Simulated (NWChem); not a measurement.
Timings for CH2NSeSi: HF and PBE0

CH2NSeSi (SMILES N#C[SiH][SeH]) has 6 atoms, and is taken here as neutral and with spin multiplicity 2. A run at the PBE0/def2-SVP level (88 basis functions) took 31 s in NWChem, on 1 thread of an AMD EPYC 9R45 (Zen 5). Every run below took under a minute.

Neighbour distances include: Si–Se 2.30 Å, Si–C 1.85 Å, C–N 1.15 Å, Se–H 1.44 Å. Single points with forces, computed with NWChem 7.3.0. Settings: def2-SVP (88 functions); unrestricted. Hardware for each run: 1 thread of an AMD EPYC 9R45 (Zen 5).

Method  Energy (hartree)  Dipole (D)  Wall time
HF      −2781.78314       –           31 s
PBE0    −2784.09832       2.58        31 s

No cost ratio is given, since the runs differ in settings.

The PBE0 run was launched with:
    nwchem work.nw > work.out

Times are wall-clock times, each measured once on a shared host, where other jobs can slow it. The results hold for the settings shown, and need not be converged.
